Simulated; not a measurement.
# What HF and r²SCAN cost for C3H9SSb

C3H9SSb (SMILES CC[S][SbH][CH3]) has 14 atoms, and is taken here as neutral and with spin multiplicity 1. A run at the r²SCAN-D4/def2-SVP level (131 basis functions) took 3.6 s, on 2 threads of an Arm Neoverse V1.

Neighbour distances include: Sb–S 2.43 Å, C–Sb 2.18 Å, C–S 1.83 Å, C–C 1.52 Å. Single points, computed with an electronic-structure code. Each run used 2 threads of an Arm Neoverse V1.

| Method | Basis | Energy (hartree) | Wall time | Notes |
| --- | --- | --- | --- | --- |
| r²SCAN-D4 | def2-SVP (131 functions) | −757.96109 | 3.6 s | no search from other starts; core potential |
| HF | STO-3G (60 functions) | −6762.03140 | 0.60 s |  |

No cost ratio is given, since the runs differ in settings.

The r²SCAN-D4/def2-SVP run was launched with `dft run input.yaml --threads 2 --pin off --max-ram 4350MiB --events-out events.jsonl --progress --plain --runs-dir runs`.

Each time is the wall time of a single run on a host shared with other jobs, which makes it rough. The program was a development build of December 2026, and later builds may differ in speed. Unless noted, its times include a search for a lower state from other starts. The results hold for the settings shown, and need not be converged.
